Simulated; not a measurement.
# RbBa3 at 2 levels of theory: results, times and hardware

The system is a crystal of composition RbBa3. A relaxation of cell and atoms at the r²SCAN level (4 atoms, 8×8×8 k mesh) finished in 2.8 min, on 1 thread of a virtual AMD Turin (Zen 5). Every run below took under five minutes.

Starting cell: 4 atoms, space group Pm-3m, edges of 6.244 Å, angles of 90°, 60.85 Å³ per atom. Relaxations of cell and atoms, run with an electronic-structure code. Settings: an 8×8×8 k mesh; no spin polarisation.
- PBE (plane waves to 420 eV with PAW): 84 s on 1 thread of an Arm Neoverse V1; relaxed volume 69.33 Å³/atom, no gap
- r²SCAN (plane waves to 500 eV with PAW; also fields on a grid): 2.8 min on 1 thread of a virtual AMD Turin (Zen 5); relaxed volume 71.86 Å³/atom, no gap

No ratio is drawn from the two times, since the runs differ in hardware and settings.

The r²SCAN run was launched with `dft run input.yaml --threads 1 --pin off --max-ram 3072MiB --backend cpu --events-out ev --progress --plain --runs-dir out`.

Each time is the wall time of a single run on a shared host, where other jobs can slow it. The times of the program are those of a development build of December 2026. Results belong to these settings; their convergence is not shown here.
